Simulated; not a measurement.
# Timings for CH7NO3Ti: LDA, CCSD(T) and more

CH7NO3Ti (SMILES C[NH][Ti]([OH])([OH])[OH]) has 13 atoms, and is taken here as neutral and with spin multiplicity 1. A run at the CCSD(T)/def2-SVP level (136 basis functions) finished in 11 s, on 4 threads of an AMD EPYC 9R45 (Zen 5). Every run below took under a minute.

Neighbour distances include: Ti–O 1.81 Å, Ti–N 1.87 Å, C–N 1.44 Å, O–H 0.96 Å. Single points, run with an electronic-structure code. Hardware for each run: 4 threads of an AMD EPYC 9R45 (Zen 5).

| Method | Basis | Energy (hartree) | Correlation energy (hartree) | HOMO–LUMO gap (eV) | Dipole (D) | Wall time | Notes |
| --- | --- | --- | --- | --- | --- | --- | --- |
| LDA | def2-TZVPP (317 functions) | −1168.09387 | – | 3.40 | – | 0.95 s |  |
| revPBE-D4 | def2-TZVPP (317 functions) | −1172.39239 | – | 3.49 | – | 1.5 s |  |
| B97M-V | def2-TZVPP (317 functions) | −1172.26384 | – | 3.92 | – | 6.0 s |  |
| r²SCAN-D4 | def2-TZVPP (317 functions) | −1172.37515 | – | 3.84 | 2.01 | 3.1 s | also forces |
| HSE06-D4 | def2-TZVPP (317 functions) | −1171.97711 | – | 5.06 | – | 2.6 s |  |
| PBE0-D4 | def2-TZVPP (317 functions) | −1172.00123 | – | 5.85 | – | 2.3 s |  |
| r²SCAN0-D4 | def2-TZVPP (317 functions) | −1172.28157 | – | 6.12 | – | 3.3 s |  |
| B2PLYP | def2-TZVPP (317 functions) | −1172.16914 | – | – | – | 4.7 s | 10 frozen orbitals |
| MP2 | def2-TZVPP (317 functions) | −1171.26473 | −1.55763 | – | – | 3.0 s | 10 frozen orbitals |
| RPA@PBE | def2-TZVPP (317 functions) | −1171.99757 | −2.41893 | – | – | 6.5 s | 10 frozen orbitals |
| CCSD(T) | def2-SVP (136 functions) | −1170.45721 | −1.27340 | – | – | 11 s | 10 frozen orbitals |

On like hardware and at like settings, B2PLYP/def2-TZVPP took about 3.1 times as long as revPBE-D4/def2-TZVPP, MP2/def2-TZVPP about 2.0 times and RPA@PBE/def2-TZVPP about 4.3 times. No ratio to revPBE-D4/def2-TZVPP is drawn for r²SCAN-D4/def2-TZVPP or CCSD(T)/def2-SVP, since the runs differ in settings.

The CCSD(T)/def2-SVP run was launched with `dft run in.yaml --threads 4 --pin off --events-out ev --progress --plain --max-ram 11315MiB`.

Times are wall-clock times, each measured once on a shared host, where other jobs can slow it. The times of the program are those of a development build of December 2026. Unless noted, its times include a search for a lower state from other starts. The results hold for the settings shown, and need not be converged.
